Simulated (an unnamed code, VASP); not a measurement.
# B3As4 at 2 levels of theory: results, times and hardware

The system is a crystal of composition B3As4. A run at the r²SCAN level (7 atoms, 10×10×10 k mesh) finished in 22 min in VASP, with 1 MPI rank on an Intel Xeon.

Starting cell: 7 atoms, space group I-42m, edges of 5.916 Å, angles of 131.8°, 131.8° and 70.5°, 16.10 Å³ per atom. Relaxation of cell and atoms, run with the unnamed code. Settings: plane waves to 420 eV with PAW; a 5×5×5 k mesh; no spin polarisation; PBE. Result: relaxed volume 15.62 Å³/atom, no gap.

Another cell: 7 atoms, space group I-42m, edges of 5.997 Å, angles of 133.9°, 133.9° and 67.2°, 15.71 Å³ per atom. Single point with forces and stress, run with VASP 6.6.1. Settings: plane waves to 550 eV with PAW (As, B); a 10×10×10 k mesh; no spin polarisation. r²SCAN took 22 min with 1 MPI rank on an Intel Xeon. Result: no gap, pressure −1.6 GPa, largest force 0.129 eV/Å.

The time of r²SCAN includes a first step with PBE, which took 4.5 min.

Each step of the r²SCAN run was launched with `mpirun -np 1 vasp_std > vasp.out`.

Times are wall-clock times, each measured once on a host shared with other jobs, which makes it rough. Results belong to these settings; their convergence is not shown here.
